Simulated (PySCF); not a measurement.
# Timings for C3H3N4Tb: M06-L and ωB97X

C3H3N4Tb has 11 atoms, and is taken here as neutral and with spin multiplicity 1. A run at the ωB97X level (146 basis functions) finished in 28 s in PySCF, on 4 threads of an Intel Xeon at 2.5 GHz (Skylake/Cascade Lake), building on an earlier run. Every run below took under a minute.

Neighbour distances: Tb–N 2.45 Å, Tb–C 2.39 Å, C–N 1.17 Å, N–H 1.02 Å. Single points with forces, run with PySCF 2.14.0. Settings: Tb lcecp-1-SVP with ECP54, C def2-SVP, N def2-SVP, H def2-SVP (146 functions); density fitting; 8 f electrons in the core, outside the multiplicity; started from an earlier run. Hardware for each run: 4 threads of an Intel Xeon at 2.5 GHz (Skylake/Cascade Lake).

| Method | Energy (hartree) | HOMO–LUMO gap (eV) | Dipole (D) | Wall time |
| --- | --- | --- | --- | --- |
| M06-L | −371.37837 | 4.96 | 4.02 | 32 s |
| ωB97X | −371.32529 | 11.54 | 4.11 | 28 s |

No cost ratio is given, because of a start from an earlier run.

The ωB97X run was launched with `OMP_NUM_THREADS=4 python run.py`.

Each time is the wall time of a single run on a shared host, where other jobs can slow it. Results belong to these settings; their convergence is not shown here.
